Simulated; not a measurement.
# Timings for Ge9H16: PBE and PBE0

Ge9H16 has 25 atoms, and is taken here with a charge of +1 and with spin multiplicity 2. A run at the PBE0-D4/def2-TZVP level (528 basis functions) took 18 s, on one NVIDIA H100 GPU and 2 threads of an AMD EPYC 7R13 (Zen 3). Every run below took under a minute.

Neighbour distances: Ge–Ge 2.43 Å, Ge–H 1.54 to 1.55 Å. Single points, run with an electronic-structure code. Settings: def2-TZVP (528 functions); unrestricted; no search from other starts; density fitting. Each one ran with one NVIDIA H100 GPU and 2 threads of an AMD EPYC 7R13 (Zen 3).
- PBE-D4 (started from an earlier run): 16 s; energy −18699.65839 hartree
- PBE0-D4: 18 s; energy −18700.15054 hartree

No ratio is drawn from the two times, since the runs differ in settings. A busy host probably lengthened the run of PBE-D4.

The PBE0-D4 run was launched with `dft run in.yaml --threads 2 --pin off --events-out ev --progress --plain --max-ram 32768MiB --backend cuda --devices 0, --max-vram 18GiB`.

Each time is the wall time of a single run on a shared host, where other jobs can slow it. Other jobs may have used the GPU too. The program was a development build of December 2026, and later builds may differ in speed. Results belong to these settings; their convergence is not shown here.
